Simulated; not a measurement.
# What BLYP and CCSD(T) cost for CH5NSeSi

CH5NSeSi (SMILES C=N[SiH2][SeH]) has 9 atoms, and is taken here as neutral and with spin multiplicity 1. A run at the CCSD(T)/def2-TZVPP level (222 basis functions) finished in 1.7 min, on 4 threads of an Arm Neoverse V1. Every run below took under five minutes.

Neighbour distances include: Si–Se 2.29 Å, Si–N 1.73 Å, C–N 1.26 Å, Se–H 1.47 Å. Single points, run with an electronic-structure code. Each run used 4 threads of an Arm Neoverse V1.

| Method | Basis | Energy (hartree) | Correlation energy (hartree) | HOMO–LUMO gap (eV) | Dipole (D) | Wall time | Notes |
| --- | --- | --- | --- | --- | --- | --- | --- |
| BLYP-D4 | def2-TZVPP (222 functions) | −2786.99100 | – | 3.64 | – | 1.9 s |  |
| revPBE-D4 | def2-TZVPP (222 functions) | −2786.71134 | – | 3.66 | – | 1.9 s |  |
| B97M-V | def2-TZVPP (222 functions) | −2786.45613 | – | 4.32 | – | 9.5 s |  |
| r²SCAN-D4 | def2-TZVPP (222 functions) | −2786.88538 | – | 4.11 | 1.34 | 4.6 s | also forces |
| HSE06-D4 | def2-TZVPP (222 functions) | −2786.45324 | – | 5.20 | – | 3.0 s |  |
| PBE0-D4 | def2-TZVPP (222 functions) | −2786.46241 | – | 5.99 | – | 2.7 s |  |
| r²SCAN0-D4 | def2-TZVPP (222 functions) | −2786.86157 | – | 6.29 | – | 4.7 s |  |
| B2PLYP | def2-TZVPP (222 functions) | −2786.39865 | – | – | – | 5.0 s | 16 frozen orbitals |
| MP2 | def2-QZVPP (423 functions) | −2785.23375 | −1.09409 | – | – | 18 s | 16 frozen orbitals |
| RPA@PBE | def2-TZVPP (222 functions) | −2785.25731 | −1.23645 | – | – | 4.1 s | 16 frozen orbitals |
| CCSD(T) | def2-TZVPP (222 functions) | −2784.90325 | −0.82448 | – | – | 1.7 min | 16 frozen orbitals |

On like hardware and at like settings, B2PLYP/def2-TZVPP took about 2.6 times as long as BLYP-D4/def2-TZVPP, RPA@PBE/def2-TZVPP about 2.1 times and CCSD(T)/def2-TZVPP about 54 times. No ratio to BLYP-D4/def2-TZVPP is drawn for r²SCAN-D4/def2-TZVPP or MP2/def2-QZVPP, since the runs differ in settings.

The CCSD(T)/def2-TZVPP run was launched with `dft run in.yaml --threads 4 --pin off --events-out ev --progress --plain --max-ram 10444MiB`.

Each time is the wall time of a single run on a host shared with other jobs, which makes it rough. The program was a development build of December 2026, and later builds may differ in speed. Unless noted, its times include a search for a lower state from other starts. Results belong to these settings; their convergence is not shown here.
